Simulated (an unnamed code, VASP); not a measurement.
# LaOsSi3: PBEsol and r²SCAN

The system is a periodic cell of composition LaOsSi3. A run at the r²SCAN level (25 atoms, 4×4×4 k mesh) took 30 s in the unnamed code, on 8 threads of an Arm Neoverse V1.

Cell: 25 atoms, space group I4mm, edges of 8.421 Å, angles of 107.1°, 110.7° and 110.7°, 18.36 Å³ per atom. Single point with forces and stress, run with the unnamed code. Settings: plane waves to 500 eV with PAW; a 4×4×4 k mesh; no spin polarisation. r²SCAN took 30 s on 8 threads of an Arm Neoverse V1. Result: no gap, pressure 0.1 GPa, largest force 0.016 eV/Å.

Another cell: 25 atoms, space group I4mm, edges of 8.357 Å, angles of 106.9°, 110.8° and 110.8°, 17.95 Å³ per atom. Single point with forces and stress, run with VASP 6.6.1. Settings: plane waves to 600 eV with PAW (La, Os, Si); a 3×3×3 k mesh; no spin polarisation; PBEsol. Result: no gap, pressure 0.4 GPa, largest force 0.039 eV/Å.

The r²SCAN run was launched with `dft run input.yaml --threads 8 --pin off --max-ram 14336MiB --backend cpu --events-out ev --progress --plain --runs-dir out`.

Times are wall-clock times, each measured once on a host shared with other jobs, which makes it rough. The unnamed code was a development build of December 2026, and later builds may differ in speed. The results hold for the settings shown, and need not be converged.
